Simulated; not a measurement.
Sn32O64F at 3 levels of theory: results, times and hardware

The system is a supercell of composition Sn32O64F with a charge of −1 per cell. A run at the HSE06 level (97 atoms, 1×1×1 k mesh) needed 64 s, on one NVIDIA H100 GPU and 4 threads of an AMD EPYC 7R13 (Zen 3), building on an earlier run. Every run below took under five minutes.

Cell: 97 atoms, edges of 11.626, 11.626 and 13.654 Å, angles of 54°, 54° and 71.9°, 12.45 Å³ per atom. Single points with forces, computed with an electronic-structure code. Settings: a 1×1×1 k mesh; spin-polarised; total moment held. Each one ran with one NVIDIA H100 GPU and 4 threads of an AMD EPYC 7R13 (Zen 3).

Method  Basis                         Gap (eV)  Largest force (eV/Å)  Net moment (μB)  Wall time  Notes
PBE     PAW (an earlier set), 420 eV  0.04      0.020                 2.00             2.8 s      started from an earlier run
r²SCAN  PAW (an earlier set), 500 eV  none      0.263                 2.00             5.3 s
HSE06   PAW (an earlier set), 420 eV  0.22      0.572                 2.00             64 s       started from an earlier run; also populations, field gradients and analysis of states

No ratio to PBE is drawn for r²SCAN or HSE06, since the runs differ in settings. From PBE to HSE06 the gap goes from 0.04 to 0.22 eV. At one k point in this cell, the results of HSE06 may be off.

Each time is the wall time of a single run on a shared host, where other jobs can slow it. Other jobs may have used the GPU too. The times of the program are those of a development build of December 2026. With spin, its times can include a search for a lower state. Gaps lie between the cell's highest filled and lowest empty level on the k mesh. The 1×1×1 mesh is coarse, and a denser one would cost more. The results hold for the settings shown, and need not be converged.
